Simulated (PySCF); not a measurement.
# Timings for C4H6Cs: LDA, PBE0 and more

C4H6Cs has 11 atoms, and is taken here with a charge of +1 and with spin multiplicity 1. A run at the PBE0-D3(BJ)/def2-TZVPD level (234 basis functions) finished in 11 s in PySCF, on 1 thread of an Arm Neoverse V1.

Neighbour distances: Cs–C 3.42 Å, C–C 1.22 to 1.46 Å, C–H 1.10 Å. Single points, computed with PySCF 2.14.0 (with in-house routines). Settings: density fitting; core potential. Each run used 1 thread of an Arm Neoverse V1.

| Method | Basis | Energy (hartree) | HOMO–LUMO gap (eV) | Wall time |
| --- | --- | --- | --- | --- |
| LDA | def2-TZVP (189 functions) | −174.49959 | 4.74 | 13 s |
| M06-L | def2-TZVP (189 functions) | −176.02938 | 5.44 | 26 s |
| PBE0-D3(BJ) | def2-TZVPD (234 functions) | −175.85490 | 6.46 | 11 s |

No ratio to LDA/def2-TZVP is drawn for M06-L/def2-TZVP or PBE0-D3(BJ)/def2-TZVPD, since the runs differ in settings.

Each time is the wall time of a single run on a host shared with other jobs, which makes it rough. Results belong to these settings; their convergence is not shown here.
